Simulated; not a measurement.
# Timings for C5H11BS: r²SCAN, CCSD(T) and more

C5H11BS (SMILES BC1CCCC1S) has 18 atoms, and is taken here as neutral and with spin multiplicity 1. A run at the CCSD(T)/def2-SVP level (157 basis functions) needed 1.9 min, on 2 threads of an Intel Xeon at 2.5 GHz (Skylake/Cascade Lake). Every run below took under five minutes.

Neighbour distances include: C–S 1.84 Å, C–C 1.53 to 1.58 Å, B–C 1.55 Å, S–H 1.35 Å. Single points, run with an electronic-structure code. Hardware for each run: 2 threads of an Intel Xeon at 2.5 GHz (Skylake/Cascade Lake).

| Method | Basis | Energy (hartree) | Correlation energy (hartree) | Wall time | Notes |
| --- | --- | --- | --- | --- | --- |
| MP2 | def2-TZVPP (382 functions) | −619.16059 | −1.14082 | 49 s | 11 frozen orbitals |
| CCSD(T) | def2-SVP (157 functions) | −618.68821 | −1.04270 | 1.9 min | 11 frozen orbitals |

No cost ratio is given, since the runs differ in settings.

Another geometry was used too. Neighbour distances include: C–S 1.84 Å, C–C 1.53 to 1.54 Å, B–C 1.57 Å, S–H 1.33 Å. Single point, run with an electronic-structure code. Settings: def2-SVP (157 functions); no search from other starts. r²SCAN-D4 took 7.5 s on 2 threads of an Intel Xeon at 2.5 GHz (Skylake/Cascade Lake). Result: energy −619.70734 hartree, HOMO–LUMO gap 3.37 eV.

The CCSD(T)/def2-SVP run was launched with `dft run input.yaml --threads 2 --pin off --max-ram 5220MiB --events-out events.jsonl --progress --plain --runs-dir runs`.

Each time is the wall time of a single run on a host shared with other jobs, which makes it rough. The program was a development build of December 2026, and later builds may differ in speed. Unless noted, its times include a search for a lower state from other starts. The results hold for the settings shown, and need not be converged.
